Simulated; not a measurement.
The cost of calculations on C2H6FO2Sc

C2H6FO2Sc has 12 atoms, and is taken here as neutral and with spin multiplicity 1. A run at the CCSD(T)/def2-SVP level (131 basis functions) needed 49 s, on 2 threads of an Arm Neoverse V2. Every run below took under a minute.

Neighbour distances include: Sc–F 2.24 Å, Sc–O 1.69 to 1.91 Å, C–F 1.43 Å, C–O 1.37 Å. Single points, computed with an electronic-structure code. Hardware for each run: 2 threads of an Arm Neoverse V2.

Method   Basis                       Energy (hartree)  Correlation energy (hartree)  Wall time  Notes
MP2      def2-TZVPP (303 functions)  −1089.77044       −1.40608                      11 s       10 frozen orbitals
CCSD(T)  def2-SVP (131 functions)    −1089.02678       −1.15930                      49 s       10 frozen orbitals

No cost ratio is given, since the runs differ in settings.

The CCSD(T)/def2-SVP run was launched with:
    dft run input.yaml --threads 2 --pin off --max-ram 6090MiB --events-out events.jsonl --progress --plain --runs-dir runs

Times are wall-clock times, each measured once on a host shared with other jobs, which makes it rough. The program was a development build of December 2026, and later builds may differ in speed. Unless noted, its times include a search for a lower state from other starts. The results hold for the settings shown, and need not be converged.
